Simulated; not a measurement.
# SnSiHClF: results and run times by method

SnSiHClF has 5 atoms, and is taken here with a charge of −1 and with spin multiplicity 1. A run at the r²SCAN-D4/def2-SVPD level (114 basis functions) took 1.0 s, on 2 threads of an Intel Xeon 6975P-C (Granite Rapids). Every run below took under ten seconds.

Neighbour distances: Sn–Cl 2.56 Å, Sn–Si 2.48 Å, Si–F 1.76 Å. No bond of normal length joins SnSiClF and H, which come within 2.26 Å. Single points, run with an electronic-structure code. Each one ran with 2 threads of an Intel Xeon 6975P-C (Granite Rapids).

| Method | Basis | Energy (hartree) | HOMO–LUMO gap (eV) | Wall time | Notes |
| --- | --- | --- | --- | --- | --- |
| r²SCAN-D4 | def2-SVPD (114 functions) | −1064.20982 | 1.42 | 1.0 s | no search from other starts; core potential |
| HF | STO-3G (51 functions) | −6801.88955 | – | 0.28 s |  |

No ratio is drawn from the two times, since the runs differ in settings.

The r²SCAN-D4/def2-SVPD run was launched with `dft run input.yaml --threads 2 --pin off --max-ram 4350MiB --events-out events.jsonl --progress --plain --runs-dir runs`.

Times are wall-clock times, each measured once on a host shared with other jobs, which makes it rough. The program was a development build of December 2026, and later builds may differ in speed. Unless noted, its times include a search for a lower state from other starts. Results belong to these settings; their convergence is not shown here.
